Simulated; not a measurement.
# Timings for InSiNH4Cl: r²SCAN and PBE0

InSiNH4Cl has 8 atoms, and is taken here with a charge of +1 and with spin multiplicity 3, which need not be its ground state. A run at the PBE0/def2-TZVPD level (218 basis functions) finished in 92 s, on 1 thread of an AMD EPYC (Zen 3).

Neighbour distances include: In–Cl 3.03 Å, Si–Cl 2.10 Å, Si–N 1.78 Å, Si–H 1.48 Å. Single point, computed with an electronic-structure code. Settings: def2-TZVPD (218 functions); unrestricted; core potential. PBE0 took 92 s on 1 thread of an AMD EPYC (Zen 3). Result: energy −996.43624 hartree.

Another geometry was used too. Neighbour distances include: In–Cl 2.76 Å, Si–Cl 2.08 Å, Si–N 1.76 Å, Si–H 1.46 Å. Single point, run with an electronic-structure code. Settings: def2-SVP (96 functions); unrestricted; no search from other starts; core potential. r²SCAN-D4 took 15 s on 1 thread of an AMD EPYC (Zen 3). Result: energy −996.42325 hartree.

The PBE0/def2-TZVPD run was launched with `dft run input.yaml --threads 1 --pin off --max-ram 2610MiB --events-out events.jsonl --progress --plain --runs-dir runs`.

Times are wall-clock times, each measured once on a host shared with other jobs, which makes it rough. The program was a development build of December 2026, and later builds may differ in speed. Unless noted, its times include a search for a lower state from other starts. Results belong to these settings; their convergence is not shown here.
